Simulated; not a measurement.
C6H10AlFO2 at 11 levels of theory: results, times and hardware

C6H10AlFO2 (SMILES CC1=CC(C)=[O+][Al-]([CH3])([F])[O]1) has 20 atoms, and is taken here as neutral and with spin multiplicity 1. A run at the CCSD(T)/def2-TZVPP level (461 basis functions) took 58 s, on one NVIDIA H100 GPU and 4 threads of an AMD EPYC 7R13 (Zen 3). Every run below took under a minute.

Neighbour distances include: Al–F 1.66 Å, Al–O 1.82 Å, Al–C 1.94 Å, C–O 1.27 Å. Single points, computed with an electronic-structure code. Each run used one NVIDIA H100 GPU and 4 threads of an AMD EPYC 7R13 (Zen 3).

Method        Basis                       Energy (hartree)  Correlation energy (hartree)  HOMO–LUMO gap (eV)  Dipole (D)  Wall time  Notes
BLYP-D4       def2-TZVPP (461 functions)  −727.68853        –                             3.40                –           2.8 s
revPBE-D4     def2-TZVPP (461 functions)  −727.63135        –                             3.43                –           2.5 s
B97M-V        def2-TZVPP (461 functions)  −727.67038        –                             3.91                –           4.3 s
r²SCAN-D4     def2-TZVPP (461 functions)  −727.52307        –                             3.78                5.51        4.0 s      also forces
CAM-B3LYP-D4  def2-TZVPP (461 functions)  −727.61608        –                             7.82                –           2.2 s
HSE06-D4      def2-TZVPP (461 functions)  −727.11885        –                             4.67                –           3.1 s
PBE0-D4       def2-TZVPP (461 functions)  −727.15061        –                             5.44                –           3.4 s
B2PLYP        def2-TZVPP (461 functions)  −727.31554        –                             –                   –           3.2 s      14 frozen orbitals
MP2           def2-QZVPP (883 functions)  −726.46729        −1.90314                      –                   –           9.5 s      14 frozen orbitals
RPA@PBE       def2-TZVPP (461 functions)  −727.24204        −2.82253                      –                   –           4.6 s      14 frozen orbitals
CCSD(T)       def2-TZVPP (461 functions)  −726.43268        −1.89850                      –                   –           58 s       14 frozen orbitals

No ratio to BLYP-D4/def2-TZVPP is drawn for the higher levels, because of different settings or a GPU on a shared host.

The CCSD(T)/def2-TZVPP run was launched with:
    dft run in.yaml --threads 4 --pin off --events-out ev --progress --plain --max-ram 46080MiB --backend cuda --devices 0, --max-vram 37GiB

Each time is the wall time of a single run on a host shared with other jobs, which makes it rough. Other jobs may have used the GPU too. The times of the program are those of a development build of December 2026. Unless noted, its times include a search for a lower state from other starts. The results hold for the settings shown, and need not be converged.
